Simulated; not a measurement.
# Timings for NaGa: PBE, full CI and more

NaGa has 2 atoms, and is taken here as neutral and with spin multiplicity 5, which need not be its ground state. A run at the full CI/aug-cc-pVDZ level (63 basis functions) took 6.5 s, on 1 thread of an Arm Neoverse V1. Every run below took under a minute.

Neighbour distances: Na–Ga 2.84 Å. Single points, run with an electronic-structure code. Settings: aug-cc-pVDZ (63 functions). Hardware for each run: 1 thread of an Arm Neoverse V1.

| Method | Energy (hartree) | Correlation energy (hartree) | Wall time | Notes |
| --- | --- | --- | --- | --- |
| LDA | −2083.02150 | – | 1.4 s | unrestricted |
| PBE | −2086.50305 | – | 3.2 s | unrestricted |
| r²SCAN | −2086.88412 | – | 7.0 s | unrestricted |
| HF | −2084.95554 | – | 1.1 s | unrestricted |
| B3LYP | −2086.96861 | – | 4.2 s | unrestricted |
| PBE0 | −2086.56693 | – | 3.7 s | unrestricted |
| ωB97M-V | −2086.79160 | – | 18 s | unrestricted |
| B2PLYP | −2086.38219 | – | 4.9 s | 19 frozen orbitals; unrestricted |
| RPA@PBE | −2085.00180 | −0.06413 | 4.5 s | 19 frozen orbitals; unrestricted |
| BCCD | −2084.97787 | −0.02233 | 4.2 s | 19 frozen orbitals; unrestricted |
| CCSD(T) | −2084.97822 | −0.02268 | 4.1 s | 19 frozen orbitals; unrestricted |
| CCSDT(Q) | −2084.97839 | −0.02285 | 12 s | 19 frozen orbitals; unrestricted |
| full CI | −2084.97703 | – | 6.5 s | 19 frozen orbitals; restricted open-shell |

No ratio to PBE is drawn for the higher levels, because of different settings or searches for a lower state. CCSDT(Q) lies 0.17 millihartree below CCSD(T).

The full CI run was launched with `dft run in.yaml --threads 1 --pin off --events-out ev --progress --plain --max-ram 2393MiB`.

Times are wall-clock times, each measured once on a host shared with other jobs, which makes it rough. The times of the program are those of a development build of December 2026. Unless noted, its times include a search for a lower state from other starts. The results hold for the settings shown, and need not be converged.
